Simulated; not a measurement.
# Timings for C3H3ClN: PBE, CCSD(T) and more

C3H3ClN (SMILES C=CC#N.[Cl-]) has 8 atoms, and is taken here with a charge of −1 and with spin multiplicity 1. A run at the CCSD(T)/def2-TZVPPD level (250 basis functions) finished in 33 s, on 4 threads of an Intel Xeon 6975P-C (Granite Rapids). Every run below took under a minute.

Neighbour distances: C–N 1.15 Å, C–C 1.33 to 1.42 Å, C–H 1.09 Å. No bond of normal length joins Cl and C3H3N, which come within 2.49 Å. Single points, computed with an electronic-structure code. Each run used 4 threads of an Intel Xeon 6975P-C (Granite Rapids).

| Method | Basis | Energy (hartree) | Correlation energy (hartree) | Wall time | Notes |
| --- | --- | --- | --- | --- | --- |
| BLYP-D4 | def2-TZVPPD (250 functions) | −631.16380 | – | 1.1 s |  |
| PBE-D4 | def2-TZVPPD (250 functions) | −630.80541 | – | 1.1 s |  |
| B97M-V | def2-TZVPPD (250 functions) | −631.08026 | – | 3.4 s |  |
| r²SCAN-D4 | def2-TZVPPD (250 functions) | −631.07130 | – | 1.8 s |  |
| HF | STO-3G (32 functions) | −622.12628 | – | 0.10 s |  |
| B3LYP-D4 | def2-TZVPPD (250 functions) | −631.23862 | – | 1.5 s |  |
| HSE06-D4 | def2-TZVPPD (250 functions) | −630.82804 | – | 1.5 s |  |
| ωB97M-V | def2-TZVPPD (250 functions) | −631.11766 | – | 3.5 s |  |
| B2PLYP | def2-TZVPPD (250 functions) | −630.93622 | – | 3.5 s | 9 frozen orbitals |
| MP2 | def2-QZVPPD (430 functions) | −630.36264 | −0.92722 | 12 s | 9 frozen orbitals |
| CCSD(T) | def2-TZVPPD (250 functions) | −630.35829 | −0.94159 | 33 s | 9 frozen orbitals |

At the same numerical settings on the same kind of machine, ωB97M-V/def2-TZVPPD took about 3.3 times as long as PBE-D4/def2-TZVPPD, B2PLYP/def2-TZVPPD about 3.3 times and CCSD(T)/def2-TZVPPD about 31 times. No ratio to PBE-D4/def2-TZVPPD is drawn for MP2/def2-QZVPPD, since the runs differ in settings.

The CCSD(T)/def2-TZVPPD run was launched with `dft run in.yaml --threads 4 --pin off --events-out ev --progress --plain --max-ram 9574MiB`.

Times are wall-clock times, each measured once on a host shared with other jobs, which makes it rough. The times of the program are those of a development build of December 2026. Unless noted, its times include a search for a lower state from other starts. Results belong to these settings; their convergence is not shown here.
